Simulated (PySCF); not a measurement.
# How long does PBE0 take for C5H4F4O2?

C5H4F4O2 (SMILES FC1C=COC1OC(F)(F)F) has 15 atoms, and is taken here as neutral and with spin multiplicity 1. An NMR calculation at the PBE0/pcSseg-1 level (207 basis functions) finished in 38 s in PySCF, on 1 thread of an Arm Neoverse V2.

Neighbour distances: C–F 1.32 to 1.38 Å, C–O 1.35 to 1.41 Å, C–C 1.34 to 1.54 Å, C–H 1.09 to 1.10 Å. NMR calculations, run with PySCF 2.14.0 (with in-house routines). Settings: density fitting. Each run used 1 thread of an Arm Neoverse V2.

| Method | Basis | Mean C shielding (ppm) | Mean H shielding (ppm) | HOMO–LUMO gap (eV) | Wall time | Notes |
| --- | --- | --- | --- | --- | --- | --- |
| PBE0 | pcSseg-1 (207 functions) | 64.9 | 25.40 | 7.14 | 38 s | also field gradients |
| ωB97X-D | pcSseg-2 (452 functions) | 60.5 | 25.51 | 10.74 | 3.5 min |  |

No cost ratio is given, since the runs differ in settings.

Times are wall-clock times, each measured once on a host shared with other jobs, which makes it rough. The results hold for the settings shown, and need not be converged.
